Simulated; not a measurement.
# How long does HSE06 take for GeAs?

The system is a crystal of composition GeAs. A run at the HSE06 level (2 atoms, 8×8×8 k mesh) needed 43 s, on 4 threads of an Arm Neoverse V1. Every run below took under a minute.

Starting cell: 2 atoms, space group I4mm, edges of 3.941 Å, angles of 124.1°, 124.1° and 83°, 20.12 Å³ per atom. Relaxations at fixed volume, computed with an electronic-structure code. Settings: an 8×8×8 k mesh; no spin polarisation. Hardware for each run: 4 threads of an Arm Neoverse V2.
- BLYP (plane waves to 420 eV with PAW): 4.5 s; no gap
- RPBE-D4 (plane waves to 420 eV with PAW): 5.8 s; no gap
- r²SCAN-D4 (plane waves to 500 eV with PAW): 12 s; no gap

No ratio to BLYP is drawn for r²SCAN-D4, since the runs differ in settings.

The cell is the same as at the start above. Single points with forces, stress and populations, computed with an electronic-structure code. Settings: plane waves to 420 eV with PAW; an 8×8×8 k mesh; no spin polarisation. Each run used 4 threads of an Arm Neoverse V1.
- PBE (also fields on a grid): 2.0 s; no gap, pressure 3.2 GPa, largest force 0.002 eV/Å
- HSE06 (also DOS): 43 s; no gap, pressure −0.1 GPa, largest force 0.115 eV/Å

No ratio is drawn from the two times, since the runs differ in settings.

The HSE06 run was launched with `dft run input.yaml --threads 4 --pin off --max-ram 8192MiB --backend cpu --events-out ev --progress --plain --runs-dir out`.

Each time is the wall time of a single run on a host shared with other jobs, which makes it rough. The program was a development build of December 2026, and later builds may differ in speed. Results belong to these settings; their convergence is not shown here.
